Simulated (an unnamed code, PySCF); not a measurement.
The cost of calculations on C3H4O

C3H4O (SMILES OC1C=C1) has 8 atoms, and is taken here as neutral and with spin multiplicity 1. A run at the CCSD(T)/def2-TZVPP level (180 basis functions) took 32 s in the unnamed code, on 2 threads of an Intel Xeon Platinum 8375C (Ice Lake).

Neighbour distances: C–O 1.41 Å, C–C 1.30 to 1.48 Å, O–H 0.96 Å, C–H 1.08 to 1.09 Å. Single points, run with the unnamed code. Each run used 2 threads of an Intel Xeon Platinum 8375C (Ice Lake).

Method     Basis                       Energy (hartree)  Correlation energy (hartree)  HOMO–LUMO gap (eV)  Dipole (D)  Wall time  Notes
LDA        def2-TZVPP (180 functions)  −190.30178        –                             4.72                –           1.2 s
BLYP-D4    def2-TZVPP (180 functions)  −191.86929        –                             4.85                –           1.8 s
B97M-V     def2-TZVPP (180 functions)  −191.90279        –                             5.61                –           6.0 s
r²SCAN-D4  def2-TZVPP (180 functions)  −191.81389        –                             5.39                1.45        3.6 s      also forces
HSE06-D4   def2-TZVPP (180 functions)  −191.69374        –                             6.63                –           2.6 s
PBE0-D4    def2-TZVPP (180 functions)  −191.70428        –                             7.43                –           2.2 s
ωB97X-V    def2-TZVPP (180 functions)  −191.86242        –                             12.16               –           6.0 s
PBE-QIDH   def2-TZVPP (180 functions)  −191.66802        –                             –                   –           3.7 s      4 frozen orbitals
MP2        def2-QZVPP (348 functions)  −191.54117        −0.76742                      –                   –           14 s       4 frozen orbitals
RPA@PBE    def2-TZVPP (180 functions)  −191.85906        −1.13104                      –                   –           3.2 s      4 frozen orbitals
CCSD(T)    def2-TZVPP (180 functions)  −191.53361        −0.76864                      –                   –           32 s       4 frozen orbitals

On like hardware and at like settings, PBE-QIDH/def2-TZVPP took about 2.9 times as long as LDA/def2-TZVPP, RPA@PBE/def2-TZVPP about 2.6 times and CCSD(T)/def2-TZVPP about 25 times. No ratio to LDA/def2-TZVPP is drawn for r²SCAN-D4/def2-TZVPP or MP2/def2-QZVPP, since the runs differ in settings.

The geometry is the same as above. Single points, computed with PySCF 2.14.0.

Method      Basis                      Energy (hartree)  Correlation energy (hartree)  HOMO–LUMO gap (eV)  Dipole (D)  Notes
PBE         def2-TZVP (148 functions)  −191.68852        –                             4.83                1.44        also forces
PBE0        def2-SVP (76 functions)    −191.48135        –                             7.46                1.45        also forces
MP2         6-311G** (96 functions)    −191.35095        −0.61764                      –                   –           4 frozen orbitals; also forces
G₀W₀@B3LYP  pcseg-2 (176 functions)    –                 –                             11.83               –
CCSD(T)     3-21G (44 functions)       −190.01830        −0.42148                      –                   –           4 frozen orbitals

No ratio to PBE/def2-TZVP is drawn for the higher levels, since the runs differ in hardware or settings. The GW gap is that between quasiparticle levels.

The CCSD(T)/def2-TZVPP run was launched with:
    dft run in.yaml --threads 2 --pin off --events-out ev --progress --plain --max-ram 4352MiB

Times are wall-clock times, each measured once on a host shared with other jobs, which makes it rough. The times of the unnamed code are those of a development build of December 2026. Unless noted, its times include a search for a lower state from other starts. Results belong to these settings; their convergence is not shown here.
